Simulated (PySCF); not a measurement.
# How long does PBE0 take for C2H12GeOSi2?

C2H12GeOSi2 (SMILES CCO[SiH2][SiH2][GeH3]) has 18 atoms, and is taken here as neutral and with spin multiplicity 1. A TDDFT calculation at the PBE0/def2-SVPD level (245 basis functions) finished in 33 s in PySCF, on 1 thread of an Arm Neoverse V2. Every run below took under a minute.

Neighbour distances include: Ge–Si 2.34 Å, Si–Si 2.30 Å, Si–O 1.63 Å, C–O 1.40 Å. TDDFT calculations with polarisability, computed with PySCF 2.14.0 (with in-house routines). Settings: density fitting. Each one ran with 1 thread of an Arm Neoverse V2.
- PBE0 (def2-SVPD, 245 functions; 3 singlets): 33 s; lowest singlet excitation 6.23 eV, HOMO–LUMO gap 7.46 eV
- WP04 (cc-pVDZ, 165 functions; 6 singlets and 5 triplets): 23 s; lowest singlet excitation 6.42 eV, HOMO–LUMO gap 7.02 eV

No ratio is drawn from the two times, since the runs differ in settings.

Times are wall-clock times, each measured once on a host shared with other jobs, which makes it rough. The results hold for the settings shown, and need not be converged.
